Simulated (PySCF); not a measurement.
# CHGdN at 2 levels of theory: results, times and hardware

CHGdN has 4 atoms, and is taken here with a charge of +2 and with spin multiplicity 1. A run at the r²SCAN level (64 basis functions) finished in 2.4 s in PySCF, on 2 threads of an Arm Neoverse V1, building on an earlier run. Every run below took under ten seconds.

Neighbour distances: Gd–N 2.50 Å, C–N 1.15 Å, C–H 1.09 Å. Single points with forces, computed with PySCF 2.14.0. Settings: Gd lcecp-0-SVP with ECP54, N def2-SVP, C def2-SVP, H def2-SVP (64 functions); density fitting; 8 f electrons in the core, outside the multiplicity; started from an earlier run. Each one ran with 2 threads of an Arm Neoverse V1.

| Method | Energy (hartree) | HOMO–LUMO gap (eV) | Wall time |
| --- | --- | --- | --- |
| BP86 | −122.73256 | 7.05 | 1.9 s |
| r²SCAN | −122.64621 | 7.95 | 2.4 s |

No ratio is drawn from the two times, because of a start from an earlier run.

The r²SCAN run was launched with `OMP_NUM_THREADS=2 python run.py`.

Times are wall-clock times, each measured once on a host shared with other jobs, which makes it rough. The results hold for the settings shown, and need not be converged.
